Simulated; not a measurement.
# C2H3AgClN at 3 levels of theory: results, times and hardware

C2H3AgClN has 8 atoms, and is taken here as neutral and with spin multiplicity 3, which need not be its ground state. A run at the PBE0-D4/def2-TZVP level (188 basis functions) finished in 51 s, on 4 threads of an Arm Neoverse V2. Every run below took under a minute.

Neighbour distances: Ag–Cl 2.28 Å, Ag–C 2.02 Å, C–N 1.16 to 1.41 Å, C–H 1.10 Å. Single points, computed with an electronic-structure code. Settings: def2-TZVP (188 functions); unrestricted; no search from other starts; core potential. Each run used 4 threads of an Arm Neoverse V2.

| Method | Energy (hartree) | Wall time | Notes |
| --- | --- | --- | --- |
| PBE-D4 | −739.55423 | 24 s | started from an earlier run |
| r²SCAN-D4 | −739.82891 | 47 s | started from an earlier run |
| PBE0-D4 | −739.56372 | 51 s |  |

No ratio to PBE-D4 is drawn for r²SCAN-D4 or PBE0-D4, because of different settings or a start from an earlier run.

The PBE0-D4 run was launched with `dft run in.yaml --threads 4 --pin off --events-out ev --progress --plain --max-ram 3916MiB`.

Times are wall-clock times, each measured once on a host shared with other jobs, which makes it rough. The times of the program are those of a development build of December 2026. Results belong to these settings; their convergence is not shown here.
